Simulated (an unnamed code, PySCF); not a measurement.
# C2H6AsB at 2 levels of theory: results, times and hardware

C2H6AsB (SMILES C=CB[AsH2]) has 10 atoms, and is taken here as neutral and with spin multiplicity 1. A run at the G₀W₀@BLYP/aug-pc-1 level (159 basis functions) finished in 1.9 min in PySCF, on 1 thread of an Arm Neoverse V2.

Neighbour distances include: B–As 2.03 Å, C–C 1.33 Å, B–C 1.54 Å, As–H 1.51 Å. Single point, run with PySCF 2.14.0. Settings: aug-pc-1 (159 functions). G₀W₀@BLYP took 1.9 min on 1 thread of an Arm Neoverse V2. Result: HOMO–LUMO gap 7.79 eV.

The GW gap is that between quasiparticle levels.

The geometry is the same as above. Single point with forces, computed with the unnamed code. Settings: def2-QZVPPD (482 functions), SVWN5. Result: energy −2336.27469 hartree, HOMO–LUMO gap 2.52 eV, dipole 2.19 D.

The G₀W₀@BLYP/aug-pc-1 run was launched with `OMP_NUM_THREADS=1 python job.py`.

Each time is the wall time of a single run on a host shared with other jobs, which makes it rough. The unnamed code was a development build of December 2026. The results hold for the settings shown, and need not be converged.
